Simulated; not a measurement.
# The cost of calculations on CdGa63P64

The system is a supercell of composition CdGa63P64 with a charge of +1 per cell. A run at the HSE06 level (128 atoms, 1×1×1 shifted k mesh) took 3.5 min, on one NVIDIA H100 GPU and 11 threads of an AMD EPYC 7R13 (Zen 3). Every run below took under five minutes.

Cell: 128 atoms, edges of 15.382 Å, angles of 60°, 20.11 Å³ per atom. Single points with forces, populations and analysis of states, computed with an electronic-structure code. Settings: a 1×1×1 shifted k mesh; no spin polarisation; symmetry off. Each one ran with one NVIDIA H100 GPU and 11 threads of an AMD EPYC 7R13 (Zen 3).

| Method | Basis | Gap (eV) | Largest force (eV/Å) | Wall time |
| --- | --- | --- | --- | --- |
| r²SCAN | PAW, 500 eV | none | 0.135 | 15 s |
| HSE06 | PAW, 420 eV | – | 0.128 | 3.5 min |

No ratio is drawn from the two times, since the runs differ in settings. At one k point in this cell, the results of HSE06 may be off.

The HSE06 run was launched with `dft run in.yaml --threads 11 --pin off --max-ram 112100MiB --runs-dir r --events-out ev --progress --plain --backend cuda --devices 0, --max-vram 75GiB`.

Times are wall-clock times, each measured once on a host shared with other jobs, which makes it rough. Other jobs may have used the GPU too. The times of the program are those of a development build of December 2026. The 1×1×1 mesh is coarse, and a denser one would cost more. The results hold for the settings shown, and need not be converged.
